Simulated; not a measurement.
# What RPBE and CCSD(T) cost for CH4F2N

CH4F2N has 8 atoms, and is taken here with a charge of −1 and with spin multiplicity 1. A run at the CCSD(T)/pcseg-1 level (76 basis functions) finished in 9.9 s, on 1 thread of an Intel Xeon at 2.5 GHz (Skylake/Cascade Lake). Every run below took under a minute.

Neighbour distances: C–N 1.26 Å, N–H 1.02 Å, C–H 1.09 to 1.10 Å. No bond of normal length joins F, H, F and CH3N, which come within 1.14 Å. Single points, run with an electronic-structure code. Each one ran with 1 thread of an Intel Xeon at 2.5 GHz (Skylake/Cascade Lake).

| Method | Basis | Energy (hartree) | Correlation energy (hartree) | Wall time | Notes |
| --- | --- | --- | --- | --- | --- |
| RPBE-D4 | cc-pVTZ (176 functions) | −295.08509 | – | 5.1 s |  |
| SVWN5 | cc-pVTZ (176 functions) | −293.00622 | – | 2.1 s |  |
| B3LYP | cc-pVTZ (176 functions) | −295.10996 | – | 6.0 s |  |
| CAM-B3LYP-D3(BJ) | cc-pVTZ (176 functions) | −295.01375 | – | 7.8 s |  |
| ωB97M-V | cc-pVTZ (176 functions) | −294.99622 | – | 17 s |  |
| B2PLYP | cc-pVTZ (176 functions) | −294.91480 | – | 12 s | 4 frozen orbitals |
| MP2 | pcseg-1 (76 functions) | −294.15841 | −0.70806 | 2.4 s | 4 frozen orbitals |
| RPA@PBE | cc-pVTZ (176 functions) | −295.01533 | −1.42376 | 11 s | 4 frozen orbitals |
| CCSD(T) | pcseg-1 (76 functions) | −294.19453 | −0.74417 | 9.9 s | 4 frozen orbitals |

With matching settings and hardware, ωB97M-V/cc-pVTZ took about 3.4 times as long as RPBE-D4/cc-pVTZ, B2PLYP/cc-pVTZ about 2.3 times and RPA@PBE/cc-pVTZ about 2.1 times. No ratio to RPBE-D4/cc-pVTZ is drawn for MP2/pcseg-1 or CCSD(T)/pcseg-1, since the runs differ in settings. MP2/pcseg-1 gives 95 % of the correlation energy of CCSD(T)/pcseg-1. A busy host probably lengthened the run of MP2/pcseg-1.

The CCSD(T)/pcseg-1 run was launched with `dft run in.yaml --threads 1 --pin off --max-ram 2610MiB --events-out events.jsonl --progress --plain --runs-dir runs`.

Times are wall-clock times, each measured once on a shared host, where other jobs can slow it. The program was a development build of December 2026, and later builds may differ in speed. Unless noted, its times include a search for a lower state from other starts. The results hold for the settings shown, and need not be converged.
